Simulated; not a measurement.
# Rh4 at 4 levels of theory: results, times and hardware

Rh4 has 4 atoms, and is taken here with a charge of −1 and with spin multiplicity 4, which need not be its ground state. A run at the PBE0-D4/def2-TZVPD level (160 basis functions) took 43 s, on 4 threads of an Arm Neoverse V1, building on an earlier run. Every run below took under five minutes.

Neighbour distances: Rh–Rh 2.33 to 3.29 Å. Single points, run with an electronic-structure code. Settings: def2-TZVPD (160 functions); unrestricted; no search from other starts; core potential; started from an earlier run. Hardware for each run: 4 threads of an Arm Neoverse V1.
- PBE-D4: 26 s; energy −442.43983 hartree
- r²SCAN-D4: 2.8 min; energy −442.45612 hartree
- LC-ωPBE: 47 s; energy −442.18278 hartree
- PBE0-D4: 43 s; energy −442.17700 hartree

No ratio to PBE-D4 is drawn for r²SCAN-D4, LC-ωPBE or PBE0-D4, because of a start from an earlier run. The highest filled level lies above zero in at least one run, where the extra charge is then held only by the finite basis. ⟨S²⟩ of the unrestricted determinant reaches 5.74, against 3.75 for a pure spin state.

The PBE0-D4 run was launched with `dft run in.yaml --threads 4 --pin off --events-out ev --progress --plain --max-ram 3916MiB`.

Times are wall-clock times, each measured once on a host shared with other jobs, which makes it rough. The times of the program are those of a development build of December 2026. Results belong to these settings; their convergence is not shown here.
